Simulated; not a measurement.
# SnSi2H8O at 11 levels of theory: results, times and hardware

SnSi2H8O (SMILES O[SiH2][SiH2][SnH3]) has 12 atoms, and is taken here as neutral and with spin multiplicity 1. A run at the CCSD(T)/def2-TZVPP level (277 basis functions) needed 63 s, on 4 threads of an Intel Xeon 6975P-C (Granite Rapids).

Neighbour distances include: Sn–Si 2.57 Å, Si–Si 2.34 Å, Si–O 1.65 Å, Sn–H 1.71 to 1.72 Å. Single points, run with an electronic-structure code. Settings: core potential. Hardware for each run: 4 threads of an Intel Xeon 6975P-C (Granite Rapids).

| Method | Basis | Energy (hartree) | Correlation energy (hartree) | HOMO–LUMO gap (eV) | Dipole (D) | Wall time | Notes |
| --- | --- | --- | --- | --- | --- | --- | --- |
| BLYP-D4 | def2-TZVPP (277 functions) | −873.32544 | – | 4.96 | – | 1.5 s |  |
| revPBE-D4 | def2-TZVPP (277 functions) | −873.31877 | – | 5.02 | – | 1.3 s |  |
| B97M-V | def2-TZVPP (277 functions) | −873.23284 | – | 5.43 | – | 5.5 s |  |
| r²SCAN-D4 | def2-TZVPP (277 functions) | −873.38688 | – | 5.49 | 0.95 | 2.9 s | also forces |
| HSE06-D4 | def2-TZVPP (277 functions) | −873.06134 | – | 6.10 | – | 2.5 s |  |
| PBE0-D4 | def2-TZVPP (277 functions) | −873.08115 | – | 6.86 | – | 2.3 s |  |
| r²SCAN0-D4 | def2-TZVPP (277 functions) | −873.34221 | – | 7.16 | – | 3.3 s |  |
| PBE-QIDH | def2-TZVPP (277 functions) | −872.69661 | – | – | – | 4.1 s | 15 frozen orbitals |
| MP2 | def2-QZVPP (519 functions) | −871.92560 | −1.08383 | – | – | 16 s | 15 frozen orbitals |
| RPA@PBE | def2-TZVPP (277 functions) | −872.13191 | −1.38260 | – | – | 4.0 s | 15 frozen orbitals |
| CCSD(T) | def2-TZVPP (277 functions) | −871.72867 | −0.91052 | – | – | 63 s | 15 frozen orbitals |

With matching settings and hardware, PBE-QIDH/def2-TZVPP took about 2.7 times as long as BLYP-D4/def2-TZVPP, RPA@PBE/def2-TZVPP about 2.6 times and CCSD(T)/def2-TZVPP about 42 times. No ratio to BLYP-D4/def2-TZVPP is drawn for r²SCAN-D4/def2-TZVPP or MP2/def2-QZVPP, since the runs differ in settings.

Times are wall-clock times, each measured once on a shared host, where other jobs can slow it. The times of the program are those of a development build of December 2026. Unless noted, its times include a search for a lower state from other starts. The results hold for the settings shown, and need not be converged.
